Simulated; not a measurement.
# How long does r²SCAN take for LuTeI?

The system is a slab of composition LuTeI. A run at the r²SCAN level (3 atoms, 9×9×1 k mesh) needed 36 s, on 2 threads of an Intel Xeon Platinum 8375C (Ice Lake). Every run below took under a minute.

Cell: 3 atoms, edges of 4.112, 4.112 and 32.000 Å, angles of 90°, 90° and 120°. Single points with forces, stress, bands on a path and populations, computed with an electronic-structure code. Settings: a 9×9×1 k mesh; no spin polarisation.
- PBE-D3(BJ) (plane waves to 420 eV with PAW; also DOS, Bader charges and fields on a grid): 37 s on 4 threads of an Arm Neoverse V1; gap 1.47 eV, largest force 0.005 eV/Å
- r²SCAN (plane waves to 500 eV with PAW): 36 s on 2 threads of an Intel Xeon Platinum 8375C (Ice Lake); gap 1.77 eV, largest force 0.107 eV/Å

No cost ratio is given, since the runs differ in hardware and settings.

The r²SCAN run was launched with `dft run input.yaml --threads 2 --pin off --max-ram 5632MiB --backend cpu --events-out ev --progress --plain --runs-dir out`.

Times are wall-clock times, each measured once on a shared host, where other jobs can slow it. The times of the program are those of a development build of December 2026. Gaps lie between the cell's highest filled and lowest empty level on the k mesh. Results belong to these settings; their convergence is not shown here.
